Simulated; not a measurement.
# Tl2H2: results and run times by method

Tl2H2 has 4 atoms, and is taken here with a charge of −1 and with spin multiplicity 4, which need not be its ground state. A run at the CCSD(T)/def2-TZVPPD level (146 basis functions) took 12 s, on 4 threads of an AMD EPYC 9R45 (Zen 5), building on an earlier run.

Neighbour distances: Tl–Tl 3.18 Å, Tl–H 2.06 Å. Single points, run with an electronic-structure code. Settings: unrestricted; no search from other starts; core potential; started from an earlier run. Each one ran with 4 threads of an AMD EPYC 9R45 (Zen 5).

| Method | Basis | Energy (hartree) | Correlation energy (hartree) | Wall time | Notes |
| --- | --- | --- | --- | --- | --- |
| PBE-D4 | def2-TZVPD (130 functions) | −346.24174 | – | 2.9 s |  |
| r²SCAN-D4 | def2-TZVPD (130 functions) | −346.33264 | – | 3.3 s |  |
| HF | def2-TZVPD (130 functions) | −344.10473 | – | 1.3 s |  |
| BHLYP-D4 | def2-TZVPD (130 functions) | −345.91111 | – | 2.2 s |  |
| CAM-B3LYP-D4 | def2-TZVPD (130 functions) | −346.09027 | – | 2.6 s |  |
| PBE0-D4 | def2-TZVPD (130 functions) | −346.16583 | – | 2.2 s |  |
| MP2 | def2-TZVPD (130 functions) | −344.86124 | −0.75650 | 0.95 s | 8 frozen orbitals |
| RPA@PBE | def2-TZVPD (130 functions) | −345.05722 | −1.00983 | 4.3 s | 8 frozen orbitals |
| CCSD(T) | def2-TZVPPD (146 functions) | −344.84889 | −0.74363 | 12 s | 8 frozen orbitals |

No ratio to PBE-D4/def2-TZVPD is drawn for the higher levels, because of different settings or a start from an earlier run. The highest filled level lies above zero in at least one run, where the extra charge is then held only by the finite basis.

The CCSD(T)/def2-TZVPPD run was launched with `dft run in.yaml --threads 4 --pin off --events-out ev --progress --plain --max-ram 3916MiB`.

Times are wall-clock times, each measured once on a host shared with other jobs, which makes it rough. The times of the program are those of a development build of December 2026. The results hold for the settings shown, and need not be converged.
